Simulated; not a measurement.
# How long does CCSD(T) take for C2H6F2Zr?

C2H6F2Zr (SMILES [CH3][Zr]([CH3])([F])[F]) has 11 atoms, and is taken here as neutral and with spin multiplicity 1. A run at the CCSD(T)/def2-TZVPP level (264 basis functions) took 5.3 min, on 4 threads of an Arm Neoverse V2. Every run below took under ten minutes.

Neighbour distances: Zr–F 1.90 Å, Zr–C 2.21 Å, C–H 1.10 Å. Single points, computed with an electronic-structure code. Settings: core potential. Each run used 4 threads of an Arm Neoverse V2.

| Method | Basis | Energy (hartree) | Correlation energy (hartree) | HOMO–LUMO gap (eV) | Dipole (D) | Wall time | Notes |
| --- | --- | --- | --- | --- | --- | --- | --- |
| BLYP-D4 | def2-TZVPP (264 functions) | −326.79349 | – | 4.37 | – | 2.6 s |  |
| revPBE-D4 | def2-TZVPP (264 functions) | −326.83167 | – | 4.45 | – | 2.2 s |  |
| B97M-V | def2-TZVPP (264 functions) | −326.80737 | – | 5.04 | – | 11 s |  |
| r²SCAN-D4 | def2-TZVPP (264 functions) | −326.76047 | – | 4.93 | 1.31 | 5.5 s | also forces |
| HSE06-D4 | def2-TZVPP (264 functions) | −326.54778 | – | 5.91 | – | 3.3 s |  |
| LC-ωPBE | def2-TZVPP (264 functions) | −326.72343 | – | 11.90 | – | 2.8 s |  |
| PBE0-D4 | def2-TZVPP (264 functions) | −326.56263 | – | 6.70 | – | 3.1 s |  |
| B2PLYP | def2-TZVPP (264 functions) | −326.59590 | – | – | – | 6.0 s | 4 frozen orbitals |
| MP2 | def2-QZVPP (489 functions) | −326.28925 | −1.33827 | – | – | 18 s | 4 frozen orbitals |
| RPA@PBE | def2-TZVPP (264 functions) | −326.75043 | −1.89635 | – | – | 7.0 s | 4 frozen orbitals |
| CCSD(T) | def2-TZVPP (264 functions) | −326.21918 | −1.28593 | – | – | 5.3 min | 4 frozen orbitals |

With matching settings and hardware, B2PLYP/def2-TZVPP took about 2.3 times as long as BLYP-D4/def2-TZVPP, RPA@PBE/def2-TZVPP about 2.7 times and CCSD(T)/def2-TZVPP about 120 times. No ratio to BLYP-D4/def2-TZVPP is drawn for r²SCAN-D4/def2-TZVPP or MP2/def2-QZVPP, since the runs differ in settings.

The CCSD(T)/def2-TZVPP run was launched with `dft run in.yaml --threads 4 --pin off --events-out ev --progress --plain --max-ram 10444MiB`.

Each time is the wall time of a single run on a shared host, where other jobs can slow it. The program was a development build of December 2026, and later builds may differ in speed. Unless noted, its times include a search for a lower state from other starts. Results belong to these settings; their convergence is not shown here.
